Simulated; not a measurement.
C3H8O2: results and run times by method

C3H8O2 (SMILES CC(C)(O)O) has 13 atoms, and is taken here as neutral and with spin multiplicity 3, which need not be its ground state. A run at the ωB97X/def2-TZVP level (203 basis functions) needed 38 s, on 4 threads of an Arm Neoverse V2. Every run below took under a minute.

Neighbour distances: C–O 1.41 Å, C–C 1.52 Å, O–H 0.96 Å, C–H 1.09 Å. Single point with forces, run with an electronic-structure code. Settings: def2-TZVP (203 functions); restricted open-shell. ωB97X took 38 s on 4 threads of an Arm Neoverse V2. Result: energy −269.33902 hartree, dipole 5.01 D.

Another geometry was used too. Neighbour distances: C–O 1.41 Å, C–C 1.53 to 1.54 Å, O–H 0.96 Å, C–H 1.08 to 1.09 Å. Single point, run with an electronic-structure code. Settings: def2-SVP (110 functions); unrestricted; no search from other starts. r²SCAN-D4 took 1.6 s on 2 threads of an AMD EPYC 9R45 (Zen 5). Result: energy −268.97281 hartree.

The ωB97X/def2-TZVP run was launched with:
    dft run in.yaml --threads 4 --pin off --events-out ev --progress --plain --max-ram 10444MiB

Each time is the wall time of a single run on a shared host, where other jobs can slow it. The times of the program are those of a development build of December 2026. Unless noted, its times include a search for a lower state from other starts. Results belong to these settings; their convergence is not shown here.
